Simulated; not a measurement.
# The cost of calculations on ZrHSCl2F

ZrHSCl2F (SMILES [F][Zr]([SH])([Cl])[Cl]) has 6 atoms, and is taken here as neutral and with spin multiplicity 1. A run at the CCSD(T)/def2-TZVPP level (227 basis functions) took 3.2 min, on 4 threads of an Arm Neoverse V1.

Neighbour distances: Zr–Cl 2.33 Å, Zr–S 2.42 Å, Zr–F 1.88 Å, S–H 1.35 Å. Single points, run with an electronic-structure code. Settings: core potential. Hardware for each run: 4 threads of an Arm Neoverse V1.

| Method | Basis | Energy (hartree) | Correlation energy (hartree) | HOMO–LUMO gap (eV) | Dipole (D) | Wall time | Notes |
| --- | --- | --- | --- | --- | --- | --- | --- |
| LDA | def2-TZVPP (227 functions) | −1461.40060 | – | 3.77 | – | 1.4 s |  |
| revPBE-D4 | def2-TZVPP (227 functions) | −1466.26303 | – | 3.87 | – | 2.5 s |  |
| B97M-V | def2-TZVPP (227 functions) | −1466.12534 | – | 4.38 | – | 11 s |  |
| r²SCAN-D4 | def2-TZVPP (227 functions) | −1466.38875 | – | 4.28 | 1.04 | 6.0 s | also forces |
| CAM-B3LYP-D4 | def2-TZVPP (227 functions) | −1466.46500 | – | 8.23 | – | 4.2 s |  |
| HSE06-D4 | def2-TZVPP (227 functions) | −1465.91232 | – | 5.08 | – | 4.3 s |  |
| PBE0-D4 | def2-TZVPP (227 functions) | −1465.94020 | – | 5.86 | – | 3.7 s |  |
| PBE-QIDH | def2-TZVPP (227 functions) | −1465.61305 | – | – | – | 7.0 s | 16 frozen orbitals |
| MP2 | def2-QZVPP (378 functions) | −1464.80428 | −1.28063 | – | – | 14 s | 16 frozen orbitals |
| RPA@PBE | def2-TZVPP (227 functions) | −1465.19295 | −1.80034 | – | – | 5.5 s | 16 frozen orbitals |
| CCSD(T) | def2-TZVPP (227 functions) | −1464.71918 | −1.24139 | – | – | 3.2 min | 16 frozen orbitals |

At the same numerical settings on the same kind of machine, PBE-QIDH/def2-TZVPP took about 5.0 times as long as LDA/def2-TZVPP, RPA@PBE/def2-TZVPP about 3.9 times and CCSD(T)/def2-TZVPP about 140 times. No ratio to LDA/def2-TZVPP is drawn for r²SCAN-D4/def2-TZVPP or MP2/def2-QZVPP, since the runs differ in settings.

The CCSD(T)/def2-TZVPP run was launched with `dft run in.yaml --threads 4 --pin off --events-out ev --progress --plain --max-ram 10444MiB`.

Each time is the wall time of a single run on a host shared with other jobs, which makes it rough. The program was a development build of December 2026, and later builds may differ in speed. Unless noted, its times include a search for a lower state from other starts. Results belong to these settings; their convergence is not shown here.
